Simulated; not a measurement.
How long does CCSD(T) take for C2H9GeNSi?

C2H9GeNSi has 14 atoms, and is taken here with a charge of +1 and with spin multiplicity 2. A run at the CCSD(T)/def2-TZVPP level (309 basis functions) took 47 s, on one NVIDIA H100 GPU and 2 threads of an AMD EPYC 7R13 (Zen 3). Every run below took under a minute.

Neighbour distances include: Ge–N 1.84 Å, Si–N 1.72 Å, Si–C 1.86 Å, C–C 1.33 Å. Single points, run with an electronic-structure code. Settings: unrestricted. Each one ran with one NVIDIA H100 GPU and 2 threads of an AMD EPYC 7R13 (Zen 3).

Method     Basis                       Energy (hartree)  Correlation energy (hartree)  Wall time  Notes
PBE-D4     def2-TZVPP (309 functions)  −2501.97655       –                             7.0 s
r²SCAN-D4  def2-TZVPP (309 functions)  −2502.50322       –                             8.5 s
B3LYP-D4   def2-TZVPP (309 functions)  −2502.70773       –                             14 s
PBE0-D4    def2-TZVPP (309 functions)  −2502.06853       –                             4.3 s
ωB97M-V    def2-TZVPP (309 functions)  −2502.39131       –                             13 s
B2PLYP     def2-TZVPP (309 functions)  −2501.99667       –                             20 s       17 frozen orbitals
MP2        def2-QZVPP (600 functions)  −2500.73868       −1.17205                      24 s       17 frozen orbitals
CCSD(T)    def2-TZVPP (309 functions)  −2500.47764       −0.96928                      47 s       17 frozen orbitals

No ratio to PBE-D4/def2-TZVPP is drawn for the higher levels, because of different settings or searches for a lower state.

The CCSD(T)/def2-TZVPP run was launched with:
    dft run in.yaml --threads 2 --pin off --events-out ev --progress --plain --max-ram 32768MiB --backend cuda --devices 0, --max-vram 18GiB

Each time is the wall time of a single run on a host shared with other jobs, which makes it rough. Other jobs may have used the GPU too. The program was a development build of December 2026, and later builds may differ in speed. Unless noted, its times include a search for a lower state from other starts. Results belong to these settings; their convergence is not shown here.
